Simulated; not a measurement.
# Mg8S8: results and run times by method

Mg8S8 has 16 atoms, and is taken here as neutral and with spin multiplicity 1. A run at the RPA@PBE/def2-SVP level (288 basis functions) took 30 s, on 4 threads of an Arm Neoverse V1, building on an earlier run. Every run below took under a minute.

Neighbour distances: Mg–S 2.41 to 2.59 Å, Mg–Mg 2.93 to 3.38 Å. Single points, computed with an electronic-structure code. Settings: no search from other starts. Each run used 4 threads of an Arm Neoverse V1.

| Method | Basis | Energy (hartree) | Correlation energy (hartree) | HOMO–LUMO gap (eV) | Wall time | Notes |
| --- | --- | --- | --- | --- | --- | --- |
| PBE-D4 | def2-SVP (288 functions) | −4783.35019 | – | 2.79 | 20 s | started from an earlier run; also forces |
| r²SCAN-D4 | def2-SVP (288 functions) | −4785.32419 | – | 3.49 | 51 s | started from an earlier run; also forces |
| HF | 6-31G (208 functions) | −4777.71643 | – | 9.26 | 8.5 s |  |
| B3LYP-D4 | 6-31G (208 functions) | −4787.09934 | – | 4.01 | 18 s |  |
| PBE0-D4 | def2-SVP (288 functions) | −4783.78602 | – | 4.52 | 35 s | started from an earlier run |
| MP2 | def2-SVP (288 functions) | −4777.94764 | −1.32528 | – | 28 s | 48 frozen orbitals; started from an earlier run |
| RPA@PBE | def2-SVP (288 functions) | −4778.66520 | −2.16973 | – | 30 s | 48 frozen orbitals; started from an earlier run |

With matching settings and hardware, B3LYP-D4/6-31G took about 2.1 times as long as HF/6-31G. No ratio to HF/6-31G is drawn for PBE0-D4/def2-SVP, MP2/def2-SVP or RPA@PBE/def2-SVP, since the runs differ in settings.

The RPA@PBE/def2-SVP run was launched with `dft run in.yaml --threads 4 --pin off --events-out ev --progress --plain --max-ram 6963MiB`.

Each time is the wall time of a single run on a shared host, where other jobs can slow it. The times of the program are those of a development build of December 2026. The results hold for the settings shown, and need not be converged.
